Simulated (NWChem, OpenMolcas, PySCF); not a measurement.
# AlOClF at 8 levels of theory: results, times and hardware

AlOClF has 4 atoms, and is taken here with a charge of +1 and with spin multiplicity 1. A run at the CCSD(T)/6-311+G** level (104 basis functions) took 4.5 min in NWChem, on 1 thread of an AMD EPYC 9R45 (Zen 5). Every run below took under five minutes.

Neighbour distances: Al–Cl 2.06 Å, Al–F 1.63 Å, Al–O 1.72 Å. Single points, run with NWChem 7.3.0. Settings: 6-311+G** (104 functions).

| Method | Energy (hartree) | Correlation energy (hartree) | HOMO–LUMO gap (eV) | Wall time | Hardware | Notes |
| --- | --- | --- | --- | --- | --- | --- |
| HF | −875.39841 | – | 7.18 | 22 s | 1 thread, AMD EPYC 9R45 (Zen 5) |  |
| B3LYP | −877.40819 | – | – | 17 s | 1 thread, Intel Xeon 6975P-C (Granite Rapids) |  |
| M06-2X | −877.25232 | – | 3.41 | 17 s | 1 thread, Intel Xeon 6975P-C (Granite Rapids) |  |
| PBE0 | −876.91948 | – | 1.83 | 45 s | 1 thread, Intel Xeon 6975P-C (Granite Rapids) |  |
| MP2 | −875.93808 | −0.53967 | – | 24 s | 1 thread, AMD EPYC 9R45 (Zen 5) | 12 frozen orbitals |
| CCSD(T) | −876.20679 | −0.80838 | – | 4.5 min | 1 thread, AMD EPYC 9R45 (Zen 5) | 12 frozen orbitals |

No ratio to HF is drawn for the higher levels, since the runs differ in hardware or settings. MP2 gives 67 % of the correlation energy of CCSD(T).

The geometry is the same as above. Single points, run with PySCF 2.14.0. Settings: 6-311+G** (104 functions). Each run used 1 thread of an Arm Neoverse V1.

| Method | Energy (hartree) | HOMO–LUMO gap (eV) | Notes |
| --- | --- | --- | --- |
| PBE0 | −876.91948 | 1.83 |  |
| B2PLYP | −876.99261 | – | 12 frozen orbitals |

With matching settings and hardware, B2PLYP took about as long as PBE0.

The geometry is the same as above. Single points, computed with OpenMolcas 26.06. Settings: 6-311+G** (104 functions). Each one ran with 1 thread of an Intel Xeon Platinum 8259CL (Cascade Lake).

| Method | Energy (hartree) | Correlation energy (hartree) | HOMO–LUMO gap (eV) | Notes |
| --- | --- | --- | --- | --- |
| PBE | −876.90146 | – | 0.63 |  |
| HF | −875.39841 | – | 7.18 |  |
| MP2 | −875.93808 | −0.53967 | – | 12 frozen orbitals |

The CCSD(T) run was launched with `nwchem nw.nw > nw.out`.

Times are wall-clock times, each measured once on a host shared with other jobs, which makes it rough. Results belong to these settings; their convergence is not shown here.
